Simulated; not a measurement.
# MoS2O2: results and run times by method

MoS2O2 has 5 atoms, and is taken here with a charge of −2 and with spin multiplicity 3, which need not be its ground state. A run at the PBE0-D4/def2-TZVPD level (212 basis functions) needed 12 s, on 4 threads of an Arm Neoverse V2.

Neighbour distances: Mo–S 2.28 Å, Mo–O 1.75 Å. Single points, run with an electronic-structure code. Settings: def2-TZVPD (212 functions); unrestricted; no search from other starts; core potential. Hardware for each run: 4 threads of an Arm Neoverse V2.
- PBE-D4 (started from an earlier run): 11 s; energy −1014.83833 hartree
- r²SCAN-D4 (started from an earlier run): 37 s; energy −1015.18919 hartree
- PBE0-D4: 12 s; energy −1014.80398 hartree

No ratio to PBE-D4 is drawn for r²SCAN-D4 or PBE0-D4, because of different settings or a start from an earlier run. The highest filled level lies above zero in at least one run, where the extra charge is then held only by the finite basis.

The PBE0-D4 run was launched with `dft run in.yaml --threads 4 --pin off --events-out ev --progress --plain --max-ram 3916MiB`.

Each time is the wall time of a single run on a host shared with other jobs, which makes it rough. The times of the program are those of a development build of December 2026. The results hold for the settings shown, and need not be converged.
